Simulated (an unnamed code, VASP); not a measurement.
# The cost of calculations on Na3TlS3

The system is a crystal of composition Na3TlS3. A relaxation of cell and atoms at the r²SCAN+rVV10 level (7 atoms, 4×4×4 k mesh) took 19 min in VASP, with 1 MPI rank on an Intel Xeon Platinum 8488C (Sapphire Rapids).

Starting cell: 7 atoms, space group Pm-3m, edges of 5.596 Å, angles of 90°, 25.03 Å³ per atom. Relaxation of cell and atoms, run with VASP 6.6.1. Settings: plane waves to 550 eV with PAW (Na_pv, S, Tl_d); a 4×4×4 k mesh; no spin polarisation. r²SCAN+rVV10 took 19 min with 1 MPI rank on an Intel Xeon Platinum 8488C (Sapphire Rapids). Result: relaxed volume 24.70 Å³/atom, no gap.

The time of r²SCAN+rVV10 includes a first relaxation with PBE, which took 2.5 min.

Starting cell: 7 atoms, space group P1, edges of 5.574, 5.634 and 5.694 Å, angles of 90.9°, 90.4° and 90.2°, 25.54 Å³ per atom. Relaxation of cell and atoms, computed with the unnamed code. Settings: plane waves to 420 eV with PAW; a 4×4×4 k mesh; no spin polarisation; PBEsol. Result: relaxed volume 25.71 Å³/atom, gap 1.53 eV.

Each step of the r²SCAN+rVV10 run was launched with `mpirun -np 1 vasp_std > vasp.out`.

Times are wall-clock times, each measured once on a shared host, where other jobs can slow it. Gaps are read on the k mesh, which can miss the band edges. The results hold for the settings shown, and need not be converged.
